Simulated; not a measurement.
How long does CCSD(T) take for MgSiH3O?

MgSiH3O has 6 atoms, and is taken here with a charge of −1 and with spin multiplicity 1. A run at the CCSD(T)/def2-TZVPPD level (174 basis functions) finished in 57 s, on 2 threads of an Intel Xeon Platinum 8259CL (Cascade Lake). Every run below took under a minute.

Neighbour distances: Mg–Si 2.50 Å, Mg–O 2.28 Å, Si–H 1.58 Å, O–H 0.97 to 1.02 Å. Single points, computed with an electronic-structure code. Settings: def2-TZVPPD (174 functions). Each run used 2 threads of an Intel Xeon Platinum 8259CL (Cascade Lake).

Method     Energy (hartree)  Correlation energy (hartree)  HOMO–LUMO gap (eV)  Wall time  Notes
PBE-D4     −566.26404        –                             –                   3.0 s
r²SCAN-D4  −566.50975        –                             –                   4.4 s
B3LYP-D4   −566.65595        –                             –                   4.9 s
PBE0-D4    −566.29638        –                             1.36                4.5 s
ωB97M-V    −566.53288        –                             –                   22 s
CCSD(T)    −565.77067        −0.66898                      –                   57 s       7 frozen orbitals

With matching settings and hardware, r²SCAN-D4 took about 1.5 times as long as PBE-D4, ωB97M-V about 7.3 times and CCSD(T) about 19 times. The highest filled level lies above zero in at least one run, where the extra charge is then held only by the finite basis. The T1 diagnostic reaches 0.053, so coupled cluster is less dependable here than usual.

The CCSD(T) run was launched with:
    dft run in.yaml --threads 2 --pin off --events-out ev --progress --plain --max-ram 4352MiB

Each time is the wall time of a single run on a host shared with other jobs, which makes it rough. The program was a development build of December 2026, and later builds may differ in speed. Unless noted, its times include a search for a lower state from other starts. Results belong to these settings; their convergence is not shown here.
